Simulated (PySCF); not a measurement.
# HfN3H7S: results and run times by method

HfN3H7S has 12 atoms, and is taken here as neutral and with spin multiplicity 1. A run at the CCSD(T)/def2-SVP level (127 basis functions) needed 2.3 min in PySCF, on 2 threads of an Intel Xeon Platinum 8488C (Sapphire Rapids). Every run below took under five minutes.

Neighbour distances: Hf–S 2.49 Å, Hf–N 2.03 Å, S–H 1.35 Å, N–H 1.01 Å. Single points, run with PySCF 2.14.0. Settings: density fitting; core potential. Hardware for each run: 2 threads of an Intel Xeon Platinum 8488C (Sapphire Rapids).

| Method | Basis | Energy (hartree) | Correlation energy (hartree) | HOMO–LUMO gap (eV) | Dipole (D) | Wall time | Notes |
| --- | --- | --- | --- | --- | --- | --- | --- |
| PBE-D4 | def2-TZVPP (289 functions) | −614.60652 | – | 4.66 | 2.75 | 26 s |  |
| SVWN5 | def2-TZVPP (289 functions) | −612.10186 | – | 4.55 | 2.78 | 20 s |  |
| r²SCAN-D4 | def2-TZVPP (289 functions) | −614.86044 | – | 5.20 | 2.80 | 42 s |  |
| B3LYP-D4 | def2-TZVPP (289 functions) | −615.01025 | – | 6.22 | 2.73 | 20 s |  |
| PBE0-D4 | def2-TZVPP (289 functions) | −614.61305 | – | 6.76 | 2.76 | 19 s |  |
| ωB97M-V | def2-TZVPP (289 functions) | −614.78015 | – | 10.16 | 2.74 | 98 s |  |
| B2PLYP | def2-TZVPP (289 functions) | −614.59235 | – | – | – | 21 s | 8 frozen orbitals |
| MP2 | def2-TZVPP (289 functions) | −613.86604 | −1.15811 | – | – | 6.9 s | 8 frozen orbitals |
| CCSD(T) | def2-SVP (127 functions) | −613.29749 | −0.95252 | – | – | 2.3 min | 8 frozen orbitals |

At the same numerical settings on the same kind of machine, ωB97M-V/def2-TZVPP took about 3.8 times as long as PBE-D4/def2-TZVPP, B2PLYP/def2-TZVPP about 0.82 times and MP2/def2-TZVPP about 0.27 times. A ratio under one can come from fewer iterations or a quieter host. No ratio to PBE-D4/def2-TZVPP is drawn for CCSD(T)/def2-SVP, since the runs differ in settings.

The CCSD(T)/def2-SVP run was launched with `python input.py`.

Each time is the wall time of a single run on a shared host, where other jobs can slow it. Results belong to these settings; their convergence is not shown here.
